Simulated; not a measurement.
# How long does CCSD(T) take for CH3BCl?

CH3BCl has 6 atoms, and is taken here as neutral and with spin multiplicity 2. A run at the CCSD(T)/def2-TZVPP level (146 basis functions) needed 86 s, on 2 threads of an Arm Neoverse N1.

Neighbour distances: C–Cl 1.80 Å, B–C 1.56 Å, C–H 1.09 Å. No bond of normal length joins CH2BCl and H, which come within 2.80 Å. Single points, run with an electronic-structure code. Settings: def2-TZVPP (146 functions); unrestricted. Hardware for each run: 2 threads of an Arm Neoverse N1.
- PBE-D4: 11 s; energy −524.48007 hartree
- r²SCAN-D4: 22 s; energy −524.68695 hartree
- B3LYP-D4: 13 s; energy −524.79111 hartree
- PBE0-D4: 16 s; energy −524.52757 hartree
- ωB97M-V: 23 s; energy −524.70529 hartree
- CCSD(T) (7 frozen orbitals): 86 s; energy −524.12107 hartree, correlation energy −0.48908 hartree

No ratio to PBE-D4 is drawn for the higher levels, because of different settings or searches for a lower state. ⟨S²⟩ of the unrestricted determinant reaches 1.15, against 0.75 for a pure spin state. The T1 diagnostic reaches 0.066, so coupled cluster is less dependable here than usual.

The CCSD(T) run was launched with `dft run in.yaml --threads 2 --pin off --events-out ev --progress --plain --max-ram 4352MiB`.

Times are wall-clock times, each measured once on a host shared with other jobs, which makes it rough. The program was a development build of December 2026, and later builds may differ in speed. Unless noted, its times include a search for a lower state from other starts. Results belong to these settings; their convergence is not shown here.
